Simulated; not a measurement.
# The cost of calculations on CH2NaO

CH2NaO has 5 atoms, and is taken here with a charge of −1 and with spin multiplicity 1. A run at the CCSD(T)/def2-TZVPPD level (146 basis functions) finished in 68 s, on 1 thread of an Intel Xeon at 2.5 GHz (Skylake/Cascade Lake).

Neighbour distances include: Na–O 2.25 Å, Na–C 2.74 Å, C–O 1.24 Å, Na–H 2.01 to 2.27 Å. Single points, computed with an electronic-structure code. Each one ran with 1 thread of an Intel Xeon at 2.5 GHz (Skylake/Cascade Lake).

| Method | Basis | Energy (hartree) | Correlation energy (hartree) | HOMO–LUMO gap (eV) | Wall time | Notes |
| --- | --- | --- | --- | --- | --- | --- |
| PBE0 | def2-TZVPD (130 functions) | −276.58257 | – | 2.76 | 9.0 s | also forces |
| CCSD(T) | def2-TZVPPD (146 functions) | −276.35630 | −0.63671 | – | 68 s | 3 frozen orbitals |

No cost ratio is given, since the runs differ in settings.

The CCSD(T)/def2-TZVPPD run was launched with `dft run input.yaml --threads 1 --pin off --max-ram 2610MiB --events-out events.jsonl --progress --plain --runs-dir runs`.

Each time is the wall time of a single run on a host shared with other jobs, which makes it rough. The times of the program are those of a development build of December 2026. Unless noted, its times include a search for a lower state from other starts. The results hold for the settings shown, and need not be converged.
